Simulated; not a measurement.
ZrN3: results and run times by method

ZrN3 has 4 atoms, and is taken here as neutral and with spin multiplicity 4, which need not be its ground state. A run at the RPA@PBE/def2-SVP level (73 basis functions) took 73 s, on 1 thread of an AMD EPYC 7R13 (Zen 3). Every run below took under five minutes.

Neighbour distances: Zr–N 1.82 to 2.06 Å. Single points, run with an electronic-structure code. Settings: def2-SVP (73 functions); unrestricted; core potential. Each one ran with 1 thread of an AMD EPYC 7R13 (Zen 3).

Method   Energy (hartree)  Correlation energy (hartree)  Wall time  Notes
PBE      −210.70620        –                             63 s
r²SCAN   −210.80500        –                             3.1 min
HF       −209.51300        –                             26 s
B3LYP    −210.87338        –                             55 s
PBE0     −210.65466        –                             56 s
ωB97M-V  −210.70962        –                             2.6 min
B2PLYP   −210.53746        –                             74 s       7 frozen orbitals
RPA@PBE  −210.23939        −0.91304                      73 s       7 frozen orbitals

No ratio to PBE is drawn for the higher levels, because of searches for a lower state. ⟨S²⟩ of the unrestricted determinant reaches 4.83, against 3.75 for a pure spin state.

The RPA@PBE run was launched with:
    dft run in.yaml --threads 1 --pin off --events-out ev --progress --plain --max-ram 4096MiB --backend cpu

Each time is the wall time of a single run on a host shared with other jobs, which makes it rough. The times of the program are those of a development build of December 2026. Unless noted, its times include a search for a lower state from other starts. Results belong to these settings; their convergence is not shown here.
